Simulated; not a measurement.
# The cost of calculations on Hf2H3O4I3

Hf2H3O4I3 has 12 atoms, and is taken here as neutral and with spin multiplicity 1. A run at the CCSD(T)/def2-SVP level (197 basis functions) took 6.2 min, on 8 threads of an AMD EPYC 7R43 (Zen 3). Every run below took under ten minutes.

Neighbour distances: Hf–Hf 3.89 Å, Hf–I 2.71 Å, Hf–O 1.88 to 2.01 Å, O–H 0.95 Å. Single points, run with an electronic-structure code. Settings: core potential.

| Method | Basis | Energy (hartree) | Dipole (D) | Wall time | Hardware | Notes |
| --- | --- | --- | --- | --- | --- | --- |
| LDA | def2-TZVPP | −1288.99212 | 5.14 | 3.1 s | 8 threads, Intel Xeon Platinum 8559C (Emerald Rapids) | also forces |
| PBE-D4 | def2-TZVPP | −1292.29832 | 5.10 | 4.0 s | 8 threads, Intel Xeon Platinum 8559C (Emerald Rapids) | also forces |
| B97M-V | def2-TZVPP | −1292.47051 | 4.97 | 11 s | 8 threads, Intel Xeon Platinum 8559C (Emerald Rapids) | also forces |
| r²SCAN-D4 | def2-TZVPP | −1292.85877 | 5.13 | 6.4 s | 8 threads, Intel Xeon Platinum 8559C (Emerald Rapids) | also forces |
| B3LYP-D4 | def2-TZVPP | −1292.93745 | 5.05 | 10 s | 8 threads, Intel Xeon Platinum 8559C (Emerald Rapids) | also forces |
| PBE0-D4 | def2-TZVPP | −1292.30077 | 5.06 | 9.5 s | 8 threads, Intel Xeon Platinum 8559C (Emerald Rapids) | also forces |
| ωB97M-V | def2-TZVPP | −1292.30829 | 5.18 | 21 s | 8 threads, Intel Xeon Platinum 8559C (Emerald Rapids) | also forces |
| PBE-QIDH | def2-TZVPP | −1291.64394 | – | 13 s | 8 threads, Intel Xeon Platinum 8559C (Emerald Rapids) |  |
| MP2 | def2-TZVPP | −1289.98046 | – | 16 s | 8 threads, AMD EPYC 7R43 (Zen 3) |  |
| CCSD(T) | def2-SVP (197 functions) | −1288.05701 | – | 6.2 min | 8 threads, AMD EPYC 7R43 (Zen 3) |  |

On like hardware and at like settings, r²SCAN-D4/def2-TZVPP took about 1.6 times as long as PBE-D4/def2-TZVPP, and ωB97M-V/def2-TZVPP about 5.1 times. No ratio to PBE-D4/def2-TZVPP is drawn for PBE-QIDH/def2-TZVPP, MP2/def2-TZVPP or CCSD(T)/def2-SVP, since the runs differ in hardware or settings.

The CCSD(T)/def2-SVP run was launched with `dft run input.yaml --threads 8 --pin off --max-ram 18432MiB --backend cpu --events-out ev --progress --plain --runs-dir out`.

Times are wall-clock times, each measured once on a shared host, where other jobs can slow it. The program was a development build of December 2026, and later builds may differ in speed. Unless noted, its times include a search for a lower state from other starts. Results belong to these settings; their convergence is not shown here.
